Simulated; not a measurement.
# The cost of calculations on C3H9AlO

C3H9AlO (SMILES [CH3][Al]([CH3])[CH2]O) has 14 atoms, and is taken here as neutral and with spin multiplicity 1. A run at the CCSD(T)/def2-TZVPP level (292 basis functions) took 3.4 min, on 4 threads of an Intel Xeon Platinum 8259CL (Cascade Lake).

Neighbour distances: Al–C 1.95 to 1.98 Å, C–O 1.43 Å, O–H 0.96 Å, C–H 1.09 to 1.10 Å. Single points, run with an electronic-structure code. Hardware for each run: 4 threads of an Intel Xeon Platinum 8259CL (Cascade Lake).

| Method | Basis | Energy (hartree) | Correlation energy (hartree) | HOMO–LUMO gap (eV) | Dipole (D) | Wall time | Notes |
| --- | --- | --- | --- | --- | --- | --- | --- |
| LDA | def2-TZVPP (292 functions) | −434.72834 | – | 3.93 | – | 2.6 s |  |
| BLYP-D4 | def2-TZVPP (292 functions) | −437.40730 | – | 4.04 | – | 3.1 s |  |
| B97M-V | def2-TZVPP (292 functions) | −437.39219 | – | 4.59 | – | 9.5 s |  |
| r²SCAN-D4 | def2-TZVPP (292 functions) | −437.33230 | – | 4.65 | 1.92 | 7.0 s | also forces |
| CAM-B3LYP-D4 | def2-TZVPP (292 functions) | −437.38896 | – | 8.56 | – | 5.0 s |  |
| HSE06-D4 | def2-TZVPP (292 functions) | −437.11534 | – | 5.47 | – | 4.4 s |  |
| PBE0-D4 | def2-TZVPP (292 functions) | −437.13303 | – | 6.24 | – | 4.2 s |  |
| PBE-QIDH | def2-TZVPP (292 functions) | −437.01057 | – | – | – | 7.5 s | 9 frozen orbitals |
| MP2 | def2-QZVPP (568 functions) | −436.63203 | −0.91465 | – | – | 36 s | 9 frozen orbitals |
| RPA@PBE | def2-TZVPP (292 functions) | −437.08006 | −1.43068 | – | – | 9.0 s | 9 frozen orbitals |
| CCSD(T) | def2-TZVPP (292 functions) | −436.63943 | −0.93867 | – | – | 3.4 min | 9 frozen orbitals |

With matching settings and hardware, PBE-QIDH/def2-TZVPP took about 2.9 times as long as LDA/def2-TZVPP, RPA@PBE/def2-TZVPP about 3.5 times and CCSD(T)/def2-TZVPP about 79 times. No ratio to LDA/def2-TZVPP is drawn for r²SCAN-D4/def2-TZVPP or MP2/def2-QZVPP, since the runs differ in settings.

The CCSD(T)/def2-TZVPP run was launched with `dft run in.yaml --threads 4 --pin off --events-out ev --progress --plain --max-ram 10444MiB`.

Times are wall-clock times, each measured once on a shared host, where other jobs can slow it. The program was a development build of December 2026, and later builds may differ in speed. Unless noted, its times include a search for a lower state from other starts. The results hold for the settings shown, and need not be converged.
